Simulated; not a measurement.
# What r²SCAN and r²SCANh cost for C2H6Cl2Sn

C2H6Cl2Sn (SMILES [CH3][Sn]([CH3])([Cl])[Cl]) has 11 atoms, and is taken here as neutral and with spin multiplicity 3, which need not be its ground state. A run at the r²SCANh/def2-SVP level (120 basis functions) took 8.0 s, on 2 threads of an AMD EPYC 7R13 (Zen 3). Every run below took under ten seconds.

Neighbour distances: Sn–Cl 2.33 Å, Sn–C 2.12 Å, C–H 1.09 Å. Single point with forces, computed with an electronic-structure code. Settings: def2-SVP (120 functions); unrestricted; no search from other starts; core potential. r²SCANh took 8.0 s on 2 threads of an AMD EPYC 7R13 (Zen 3). Result: energy −1214.01862 hartree, dipole 4.21 D.

Another geometry was used too. Neighbour distances: Sn–Cl 2.33 Å, Sn–C 2.21 Å, C–H 1.08 Å. Single point, run with an electronic-structure code. Settings: def2-SVP (120 functions); unrestricted; no search from other starts; core potential. r²SCAN-D4 took 2.7 s on 2 threads of an Intel Xeon Platinum 8488C (Sapphire Rapids). Result: energy −1214.06166 hartree.

The r²SCANh run was launched with `dft run in.yaml --threads 2 --pin off --events-out ev --progress --plain --max-ram 32768MiB --backend cpu`.

Times are wall-clock times, each measured once on a host shared with other jobs, which makes it rough. The times of the program are those of a development build of December 2026. Results belong to these settings; their convergence is not shown here.
